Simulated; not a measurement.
# Timings for AlSiH2OBrF: r²SCAN and PBE0

AlSiH2OBrF (SMILES [F][Al]([Br])[O][SiH2+]) has 7 atoms, and is taken here with a charge of +1 and with spin multiplicity 3, which need not be its ground state. A run at the PBE0/def2-TZVPD level (241 basis functions) finished in 95 s, on 2 threads of an Intel Xeon Platinum 8375C (Ice Lake). Every run below took under five minutes.

Neighbour distances include: Al–Br 2.19 Å, Al–F 1.64 Å, Si–O 1.57 Å, Al–O 1.77 Å. Single point, run with an electronic-structure code. Settings: def2-TZVPD (241 functions); unrestricted. PBE0 took 95 s on 2 threads of an Intel Xeon Platinum 8375C (Ice Lake). Result: energy −3281.49163 hartree.

Another geometry was used too. Neighbour distances include: Al–Br 2.21 Å, Al–F 1.63 Å, Si–O 1.56 Å, Al–O 1.77 Å. Single point, run with an electronic-structure code. Settings: def2-SVP (106 functions); unrestricted; no search from other starts. r²SCAN-D4 took 3.3 s on 2 threads of an Intel Xeon Platinum 8375C (Ice Lake). Result: energy −3281.35477 hartree.

The PBE0/def2-TZVPD run was launched with `dft run input.yaml --threads 2 --pin off --max-ram 4350MiB --events-out events.jsonl --progress --plain --runs-dir runs`.

Times are wall-clock times, each measured once on a shared host, where other jobs can slow it. The program was a development build of December 2026, and later builds may differ in speed. Unless noted, its times include a search for a lower state from other starts. Results belong to these settings; their convergence is not shown here.
